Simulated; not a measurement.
# How long does PBE0 take for C2H6N2NiP2S2?

C2H6N2NiP2S2 has 15 atoms, and is taken here with a charge of −1 and with spin multiplicity 2. A run at the PBE0-D4/def2-TZVPD level (428 basis functions) needed 81 s, on 4 threads of an Intel Xeon Platinum 8259CL (Cascade Lake). Every run below took under five minutes.

Neighbour distances include: Ni–S 2.27 Å, Ni–P 2.15 Å, C–S 1.69 Å, C–N 1.18 Å. Single points, run with an electronic-structure code. Settings: def2-TZVPD (428 functions); unrestricted; no search from other starts. Each run used 4 threads of an Intel Xeon Platinum 8259CL (Cascade Lake).
- PBE-D4 (started from an earlier run): 25 s; energy −3175.92806 hartree
- r²SCAN-D4 (started from an earlier run): 53 s; energy −3176.79253 hartree
- PBE0-D4: 81 s; energy −3176.00535 hartree

No ratio to PBE-D4 is drawn for r²SCAN-D4 or PBE0-D4, because of different settings or a start from an earlier run. The highest filled level lies above zero in at least one run, where the extra charge is then held only by the finite basis.

The PBE0-D4 run was launched with `dft run in.yaml --threads 4 --pin off --events-out ev --progress --plain --max-ram 8704MiB`.

Each time is the wall time of a single run on a shared host, where other jobs can slow it. The program was a development build of December 2026, and later builds may differ in speed. The results hold for the settings shown, and need not be converged.
